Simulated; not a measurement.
# What PBE and PBE0 cost for C13H8OS

C13H8OS (SMILES O=c1c2ccccc2sc2ccccc12) has 23 atoms, and is taken here as neutral and with spin multiplicity 3, which need not be its ground state. A run at the PBE0-D4/def2-SVP level (254 basis functions) took 79 s, on 4 threads of an Intel Xeon at 2.5 GHz. Every run below took under five minutes.

Neighbour distances: C–S 1.75 Å, C–O 1.24 Å, C–C 1.39 to 1.49 Å, C–H 1.10 Å. Single points, computed with an electronic-structure code. Settings: def2-SVP (254 functions); unrestricted; no search from other starts. Hardware for each run: 4 threads of an Intel Xeon at 2.5 GHz.

| Method | Energy (hartree) | Wall time | Notes |
| --- | --- | --- | --- |
| PBE-D4 | −972.16835 | 32 s | started from an earlier run |
| PBE0-D4 | −972.21930 | 79 s |  |

No cost ratio is given, since the runs differ in settings.

The PBE0-D4 run was launched with `dft run in.yaml --threads 4 --pin off --events-out ev --progress --plain --max-ram 6963MiB`.

Times are wall-clock times, each measured once on a shared host, where other jobs can slow it. The program was a development build of December 2026, and later builds may differ in speed. The results hold for the settings shown, and need not be converged.
